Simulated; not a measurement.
# What BLYP and CCSD(T) cost for C2H6InN

C2H6InN (SMILES NC=[CH][InH2]) has 10 atoms, and is taken here as neutral and with spin multiplicity 1. A run at the CCSD(T)/def2-TZVPP level (227 basis functions) needed 2.1 min, on 4 threads of an Arm Neoverse V2. Every run below took under five minutes.

Neighbour distances include: In–C 2.10 Å, C–N 1.37 Å, C–C 1.35 Å, In–H 1.72 to 1.74 Å. Single points, run with an electronic-structure code. Settings: core potential. Each one ran with 4 threads of an Arm Neoverse V2.

| Method | Basis | Energy (hartree) | Correlation energy (hartree) | HOMO–LUMO gap (eV) | Dipole (D) | Wall time | Notes |
| --- | --- | --- | --- | --- | --- | --- | --- |
| BLYP-D4 | def2-TZVPP (227 functions) | −324.62196 | – | 2.83 | – | 2.3 s |  |
| revPBE-D4 | def2-TZVPP (227 functions) | −324.74315 | – | 2.95 | – | 2.0 s |  |
| B97M-V | def2-TZVPP (227 functions) | −324.70862 | – | 3.15 | – | 9.5 s |  |
| r²SCAN-D4 | def2-TZVPP (227 functions) | −324.70216 | – | 3.33 | 2.48 | 4.7 s | also forces |
| CAM-B3LYP-D4 | def2-TZVPP (227 functions) | −324.62359 | – | 6.70 | – | 3.1 s |  |
| HSE06-D4 | def2-TZVPP (227 functions) | −324.54335 | – | 3.91 | – | 2.8 s |  |
| PBE0-D4 | def2-TZVPP (227 functions) | −324.55295 | – | 4.66 | – | 2.6 s |  |
| B2PLYP | def2-TZVPP (227 functions) | −324.37551 | – | – | – | 5.5 s | 7 frozen orbitals |
| MP2 | def2-QZVPP (433 functions) | −323.95232 | −1.05822 | – | – | 19 s | 7 frozen orbitals |
| RPA@PBE | def2-TZVPP (227 functions) | −324.14565 | −1.31348 | – | – | 6.5 s | 7 frozen orbitals |
| CCSD(T) | def2-TZVPP (227 functions) | −323.77863 | −0.89228 | – | – | 2.1 min | 7 frozen orbitals |

With matching settings and hardware, B2PLYP/def2-TZVPP took about 2.4 times as long as BLYP-D4/def2-TZVPP, RPA@PBE/def2-TZVPP about 2.8 times and CCSD(T)/def2-TZVPP about 55 times. No ratio to BLYP-D4/def2-TZVPP is drawn for r²SCAN-D4/def2-TZVPP or MP2/def2-QZVPP, since the runs differ in settings.

The CCSD(T)/def2-TZVPP run was launched with `dft run in.yaml --threads 4 --pin off --events-out ev --progress --plain --max-ram 10444MiB`.

Times are wall-clock times, each measured once on a host shared with other jobs, which makes it rough. The times of the program are those of a development build of December 2026. Unless noted, its times include a search for a lower state from other starts. The results hold for the settings shown, and need not be converged.
